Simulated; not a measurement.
Timings for W31S63Br: PBE, HSE06 and more

The system is a supercell of composition W31S63Br. A run at the HSE06 level (95 atoms, 1×1×1 shifted k mesh) finished in 1.7 min, on one NVIDIA H100 GPU and 4 threads of an AMD EPYC 7R13 (Zen 3), building on an earlier run. Every run below took under five minutes.

Cell: 95 atoms, edges of 12.508, 12.508 and 12.165 Å, angles of 90°, 90° and 120°, 17.35 Å³ per atom. Single points with forces, computed with an electronic-structure code. Settings: spin-polarised; total moment held. Each run used one NVIDIA H100 GPU and 4 threads of an AMD EPYC 7R13 (Zen 3).

Method  Basis                         k mesh         Gap (eV)  Largest force (eV/Å)  Net moment (μB)  Wall time  Notes
PBE     PAW (an earlier set), 420 eV  2×2×2 shifted  none      0.135                 3.00             46 s       started from an earlier run; also populations, field gradients and analysis of states
r²SCAN  PAW (an earlier set), 500 eV  1×1×1 shifted  0.05      0.317                 3.00             11 s
HSE06   PAW (an earlier set), 420 eV  1×1×1 shifted  –         0.556                 –                1.7 min    started from an earlier run; also populations, field gradients and analysis of states

No ratio to PBE is drawn for r²SCAN or HSE06, since the runs differ in settings. At one k point in this cell, the results of HSE06 may be off.

Each time is the wall time of a single run on a shared host, where other jobs can slow it. Other jobs may have used the GPU too. The times of the program are those of a development build of December 2026. With spin, its times can include a search for a lower state. Gaps lie between the cell's highest filled and lowest empty level on the k mesh. Results belong to these settings; their convergence is not shown here.
